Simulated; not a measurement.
# What PBE and PBE0 cost for Ni3H

Ni3H has 4 atoms, and is taken here with a charge of −1 and with spin multiplicity 1. A run at the PBE0-D4/def2-TZVPD level (153 basis functions) finished in 5.5 s, on 4 threads of an Arm Neoverse V1, building on an earlier run.

Neighbour distances: Ni–Ni 2.17 to 2.44 Å, Ni–H 1.51 Å. Single points, run with an electronic-structure code. Settings: def2-TZVPD (153 functions); no search from other starts; started from an earlier run. Hardware for each run: 4 threads of an Arm Neoverse V1.

| Method | Energy (hartree) | HOMO–LUMO gap (eV) | Wall time |
| --- | --- | --- | --- |
| PBE-D4 | −4524.93351 | – | 3.1 s |
| r²SCAN-D4 | −4525.53958 | – | 6.5 s |
| PBE0-D4 | −4524.79656 | 2.19 | 5.5 s |

No ratio to PBE-D4 is drawn for r²SCAN-D4 or PBE0-D4, because of a start from an earlier run. The highest filled level lies above zero in at least one run, where the extra charge is then held only by the finite basis.

The PBE0-D4 run was launched with `dft run in.yaml --threads 4 --pin off --events-out ev --progress --plain --max-ram 3916MiB`.

Times are wall-clock times, each measured once on a host shared with other jobs, which makes it rough. The times of the program are those of a development build of December 2026. The results hold for the settings shown, and need not be converged.
